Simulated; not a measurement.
# Li2S: results and run times by method

The system is a periodic cell of composition Li2S. A run at the HSE06 level (96 atoms, 1×1×1 k mesh) took 61 s, on one NVIDIA H100 GPU and 2 threads of an AMD EPYC 7R13 (Zen 3).

Cell: 96 atoms, space group Fm-3m, edges of 11.314 Å, angles of 90°, 15.09 Å³ per atom. Single points with forces, populations and analysis of states, computed with an electronic-structure code. Settings: a 1×1×1 k mesh; no spin polarisation. Each one ran with one NVIDIA H100 GPU and 2 threads of an AMD EPYC 7R13 (Zen 3).

| Method | Basis | Gap (eV) | Wall time | Notes |
| --- | --- | --- | --- | --- |
| PBEsol | PAW, 420 eV | 3.20 | 8.2 s | also stress |
| r²SCAN | PAW, 500 eV | 3.86 | 13 s | also fields on a grid |
| HSE06 | PAW, 420 eV | 4.33 | 61 s |  |

No ratio to PBEsol is drawn for r²SCAN or HSE06, since the runs differ in settings. From PBEsol to HSE06 the gap goes from 3.20 to 4.33 eV.

The HSE06 run was launched with `dft run in.yaml --threads 2 --pin off --max-ram 20900MiB --runs-dir r --events-out ev --progress --plain --backend cuda --devices 0, --max-vram 18GiB`.

Each time is the wall time of a single run on a host shared with other jobs, which makes it rough. Other jobs may have used the GPU too. The program was a development build of December 2026, and later builds may differ in speed. Gaps are read on the k mesh, which can miss the band edges. Results belong to these settings; their convergence is not shown here.
